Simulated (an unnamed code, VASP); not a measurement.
# MnTl2SnTe4: results and run times by method

The system is a crystal of composition MnTl2SnTe4. A run at the r²SCAN level (16 atoms, 2×4×4 k mesh) took 69 min in VASP, with 1 MPI rank on an Intel Xeon.

Starting cell: 8 atoms, space group I-42m, edges of 6.952 Å, angles of 105.1°, 105.1° and 118.5°, 31.72 Å³ per atom. Relaxation of cell and atoms, computed with the unnamed code. Further output: populations. Settings: plane waves to 420 eV with PAW; a 6×6×6 k mesh; spin-polarised; PBE-D3(BJ). Result: relaxed volume 30.91 Å³/atom, gap 0.16 eV, net moment 5.00 μB.

Another cell: 16 atoms, space group I-42m, edges of 13.905, 6.952 and 6.952 Å, angles of 105.1°, 105.1° and 118.5°, 31.72 Å³ per atom. Single point with forces and stress, computed with VASP 6.6.1. Settings: plane waves to 520 eV with PAW (Mn_pv, Sn_d, Te, Tl_d); a 2×4×4 k mesh; no spin polarisation. r²SCAN took 69 min with 1 MPI rank on an Intel Xeon. Result: no gap, pressure −1.0 GPa, largest force 1.078 eV/Å.

The forces show that the atoms are well away from equilibrium. The time of r²SCAN includes a first step with PBE, which took 24 min.

Each step of the r²SCAN run was launched with `mpirun -np 1 vasp_std > vasp.out`.

Each time is the wall time of a single run on a shared host, where other jobs can slow it. Gaps are read on the k mesh, which can miss the band edges. Results belong to these settings; their convergence is not shown here.
